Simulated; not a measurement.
# C3H4AlGa: results and run times by method

C3H4AlGa has 9 atoms, and is taken here as neutral and with spin multiplicity 1. A run at the r²SCAN-D4/def2-SVP level (112 basis functions) needed 9.4 s, on 2 threads of an Intel Xeon at 2.5 GHz (Skylake/Cascade Lake). Every run below took under a minute.

Neighbour distances include: Ga–Al 2.60 Å, Ga–C 2.33 Å, Al–C 2.19 Å, C–C 1.23 to 1.45 Å. Single points, run with an electronic-structure code. Each run used 2 threads of an Intel Xeon at 2.5 GHz (Skylake/Cascade Lake).

| Method | Basis | Energy (hartree) | Wall time | Notes |
| --- | --- | --- | --- | --- |
| r²SCAN-D4 | def2-SVP (112 functions) | −2283.39905 | 9.4 s | no search from other starts |
| HF | STO-3G (46 functions) | −2254.25360 | 20 s |  |

No ratio is drawn from the two times, since the runs differ in settings. A busy host probably lengthened the run of HF/STO-3G.

The r²SCAN-D4/def2-SVP run was launched with `dft run input.yaml --threads 2 --pin off --max-ram 4350MiB --events-out events.jsonl --progress --plain --runs-dir runs`.

Each time is the wall time of a single run on a shared host, where other jobs can slow it. The program was a development build of December 2026, and later builds may differ in speed. Unless noted, its times include a search for a lower state from other starts. Results belong to these settings; their convergence is not shown here.
